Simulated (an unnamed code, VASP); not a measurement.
# How long does r²SCAN take for BaPdP?

The system is a crystal of composition BaPdP. A relaxation of cell and atoms at the r²SCAN+rVV10 level (12 atoms, 6×4×4 k mesh) needed 4.2 min in the unnamed code, on one NVIDIA H100 GPU and 2 threads of an AMD EPYC 7R13 (Zen 3).

Starting cell: 12 atoms, space group P2_1/c, edges of 6.198, 7.705 and 7.809 Å, angles of 90°, 128.3° and 90°, 24.39 Å³ per atom. Relaxation of cell and atoms, computed with the unnamed code. Settings: plane waves to 500 eV with PAW; a 6×4×4 k mesh; no spin polarisation. r²SCAN+rVV10 took 4.2 min on one NVIDIA H100 GPU and 2 threads of an AMD EPYC 7R13 (Zen 3). Result: relaxed volume 24.84 Å³/atom, gap 0.35 eV.

The cell is the same as at the start above. Single point with forces and stress, computed with VASP 6.6.1. Settings: plane waves to 500 eV with PAW (Ba_sv, P, Pd); a 4×4×4 k mesh; no spin polarisation; PBEsol. Result: gap 0.19 eV, pressure 0.6 GPa, largest force 0.030 eV/Å.

Each time is the wall time of a single run on a host shared with other jobs, which makes it rough. Other jobs may have used the GPU too. The times of the unnamed code are those of a development build of December 2026. Gaps are read on the k mesh, which can miss the band edges. Results belong to these settings; their convergence is not shown here.
